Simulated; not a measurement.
Timings for CH5B3: PBE, CCSD(T) and more

CH5B3 has 9 atoms, and is taken here as neutral and with spin multiplicity 1. A run at the CCSD(T)/def2-TZVPP level (194 basis functions) took 39 s, on 2 threads of an Arm Neoverse V1. Every run below took under a minute.

Neighbour distances: B–C 1.42 to 1.45 Å, B–B 1.65 to 1.71 Å, C–H 1.07 Å, B–H 1.19 to 1.36 Å. Single points, run with an electronic-structure code. Settings: def2-TZVPP (194 functions). Hardware for each run: 2 threads of an Arm Neoverse V1.

Method     Energy (hartree)  Correlation energy (hartree)  HOMO–LUMO gap (eV)  Wall time  Notes
PBE-D4     −115.44312        –                             –                   2.0 s
r²SCAN-D4  −115.55022        –                             –                   3.4 s
B3LYP-D4   −115.65670        –                             –                   2.6 s
PBE0-D4    −115.47107        –                             6.11                2.4 s
ωB97M-V    −115.56134        –                             –                   8.5 s
CCSD(T)    −115.32219        −0.52471                      –                   39 s       4 frozen orbitals

With matching settings and hardware, r²SCAN-D4 took about 1.7 times as long as PBE-D4, ωB97M-V about 4.2 times and CCSD(T) about 19 times.

The CCSD(T) run was launched with:
    dft run in.yaml --threads 2 --pin off --events-out ev --progress --plain --max-ram 4352MiB

Each time is the wall time of a single run on a host shared with other jobs, which makes it rough. The times of the program are those of a development build of December 2026. Unless noted, its times include a search for a lower state from other starts. The results hold for the settings shown, and need not be converged.
